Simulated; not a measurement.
# Timings for CH2FLiS2: HF and r²SCAN

CH2FLiS2 has 7 atoms, and is taken here as neutral and with spin multiplicity 1. A run at the r²SCAN-D4/def2-SVP level (83 basis functions) took 1.6 s, on 2 threads of an Arm Neoverse V1. Every run below took under ten seconds.

Neighbour distances include: C–S 1.62 to 1.73 Å, Li–S 2.48 to 2.58 Å, Li–F 1.53 Å, S–H 1.34 Å. Single points, computed with an electronic-structure code. Each run used 2 threads of an Arm Neoverse V1.
- r²SCAN-D4 (def2-SVP, 83 functions; no search from other starts): 1.6 s; energy −942.60978 hartree
- HF (STO-3G, 35 functions): 0.22 s; energy −930.30908 hartree

No cost ratio is given, since the runs differ in settings.

The r²SCAN-D4/def2-SVP run was launched with `dft run input.yaml --threads 2 --pin off --max-ram 4350MiB --events-out events.jsonl --progress --plain --runs-dir runs`.

Times are wall-clock times, each measured once on a shared host, where other jobs can slow it. The program was a development build of December 2026, and later builds may differ in speed. Unless noted, its times include a search for a lower state from other starts. Results belong to these settings; their convergence is not shown here.
